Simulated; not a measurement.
What PBE and CCSD(T) cost for CH2N

CH2N has 4 atoms, and is taken here with a charge of +1 and with spin multiplicity 5, which need not be its ground state. A run at the CCSD(T)/def2-QZVPP level (174 basis functions) took 20 s, on 4 threads of an Arm Neoverse V2. Every run below took under a minute.

Neighbour distances: C–N 1.43 Å, N–H 1.03 Å, C–H 1.09 Å. Single points, run with an electronic-structure code.

Method    Basis                       Energy (hartree)  Correlation energy (hartree)  Wall time  Hardware                                            Notes
PBE       cc-pVDZ (38 functions)      −93.25157         –                             0.63 s     1 thread, Arm Neoverse V1                           unrestricted
r²SCAN    cc-pVDZ (38 functions)      −93.33451         –                             1.6 s      1 thread, Arm Neoverse V1                           unrestricted
HF        cc-pVDZ (38 functions)      −92.93782         –                             0.15 s     1 thread, Arm Neoverse V1                           unrestricted
B3LYP     cc-pVDZ (38 functions)      −93.37177         –                             0.67 s     1 thread, Arm Neoverse V1                           unrestricted
PBE0      cc-pVDZ (38 functions)      −93.27013         –                             0.63 s     1 thread, Arm Neoverse V1                           unrestricted
ωB97M-V   cc-pVDZ (38 functions)      −93.33078         –                             2.7 s      1 thread, Arm Neoverse V1                           unrestricted
B2PLYP    cc-pVDZ (38 functions)      −93.28209         –                             0.78 s     1 thread, Arm Neoverse V1                           2 frozen orbitals; unrestricted
RPA@PBE   cc-pVDZ (38 functions)      −93.25280         −0.33174                      0.78 s     1 thread, Arm Neoverse V1                           2 frozen orbitals; unrestricted
CCSD(T)   cc-pVDZ (38 functions)      −93.14094         −0.20313                      0.63 s     1 thread, Arm Neoverse V1                           2 frozen orbitals; unrestricted
CCSD(T)   def2-TZVPP (90 functions)   −93.21573         −0.25083                      4.9 s      1 × NVIDIA H100 + 2 threads, AMD EPYC 7R13 (Zen 3)  2 frozen orbitals; unrestricted
CCSD(T)   def2-QZVPP (174 functions)  −93.23521         −0.26640                      20 s       4 threads, Arm Neoverse V2                          2 frozen orbitals; unrestricted
CCSDT     STO-3G (12 functions)       −91.87475         −0.06322                      0.93 s     1 thread, Arm Neoverse V1                           2 frozen orbitals; restricted open-shell; no search from other starts; also forces
CCSDT(Q)  cc-pVDZ (38 functions)      −93.14188         −0.20406                      19 s       1 thread, Arm Neoverse V1                           2 frozen orbitals; unrestricted

No ratio to PBE/cc-pVDZ is drawn for the higher levels, because of different hardware or settings or searches for a lower state. CCSDT(Q)/cc-pVDZ lies 0.94 millihartree below CCSD(T)/cc-pVDZ.

The CCSD(T)/def2-QZVPP run was launched with:
    dft run in.yaml --threads 4 --pin off --events-out ev --progress --plain --max-ram 9574MiB

Each time is the wall time of a single run on a shared host, where other jobs can slow it. Other jobs may have used the GPU too. The program was a development build of December 2026, and later builds may differ in speed. Unless noted, its times include a search for a lower state from other starts. The results hold for the settings shown, and need not be converged.
